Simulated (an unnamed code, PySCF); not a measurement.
# C4H8OSe at 3 levels of theory: results, times and hardware

C4H8OSe (SMILES COC1CC[Se]1) has 14 atoms, and is taken here as neutral and with spin multiplicity 1. A TDDFT calculation at the B3LYP/def2-SVPD level (208 basis functions) finished in PySCF, on 1 thread of an Intel Xeon Platinum 8375C (Ice Lake).

Neighbour distances: C–Se 1.98 to 2.05 Å, C–O 1.36 to 1.41 Å, C–C 1.52 to 1.53 Å, C–H 1.09 to 1.10 Å. Single points, computed with the unnamed code. Each one ran with 4 threads of an Arm Neoverse V1.

| Method | Basis | Energy (hartree) | Wall time | Notes |
| --- | --- | --- | --- | --- |
| r²SCAN-D4 | def2-SVP (142 functions) | −2633.37570 | 1.9 s | no search from other starts |
| HF | STO-3G (51 functions) | −2601.67250 | 0.22 s |  |

No ratio is drawn from the two times, since the runs differ in settings.

Another geometry was used too. Neighbour distances: C–Se 1.97 to 2.03 Å, C–O 1.37 to 1.40 Å, C–C 1.52 to 1.53 Å, C–H 1.10 to 1.11 Å. TDDFT calculation with polarisability, run with PySCF 2.14.0 (with in-house routines). Settings: def2-SVPD (208 functions); density fitting; continuum solvent, chloroform; B3LYP (6 singlets) on 1 thread of an Intel Xeon Platinum 8375C (Ice Lake). Result: lowest singlet excitation 3.92 eV, HOMO–LUMO gap 5.19 eV.

The r²SCAN-D4/def2-SVP run was launched with `dft run input.yaml --threads 4 --pin off --max-ram 7830MiB --events-out events.jsonl --progress --plain --runs-dir runs`.

Each time is the wall time of a single run on a shared host, where other jobs can slow it. The unnamed code was a development build of December 2026, and later builds may differ in speed. Unless noted, its times include a search for a lower state from other starts. The results hold for the settings shown, and need not be converged.
